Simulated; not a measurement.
# ZrCl2F2: results and run times by method

ZrCl2F2 has 5 atoms, and is taken here as neutral and with spin multiplicity 3, which need not be its ground state. A run at the PBE0-D4/def2-TZVP level (176 basis functions) finished in 14 s, on 4 threads of an Arm Neoverse V1. Every run below took under a minute.

Neighbour distances: Zr–Cl 2.34 Å, Zr–F 1.89 Å. Single points, computed with an electronic-structure code. Settings: def2-TZVP (176 functions); unrestricted; no search from other starts; core potential. Each one ran with 4 threads of an Arm Neoverse V1.

| Method | Energy (hartree) | Wall time | Notes |
| --- | --- | --- | --- |
| PBE-D4 | −1166.85174 | 3.6 s | started from an earlier run |
| r²SCAN-D4 | −1167.27529 | 18 s | started from an earlier run |
| PBE0-D4 | −1166.88137 | 14 s |  |

No ratio to PBE-D4 is drawn for r²SCAN-D4 or PBE0-D4, because of different settings or a start from an earlier run.

The PBE0-D4 run was launched with `dft run in.yaml --threads 4 --pin off --events-out ev --progress --plain --max-ram 3916MiB`.

Times are wall-clock times, each measured once on a host shared with other jobs, which makes it rough. The program was a development build of December 2026, and later builds may differ in speed. Results belong to these settings; their convergence is not shown here.
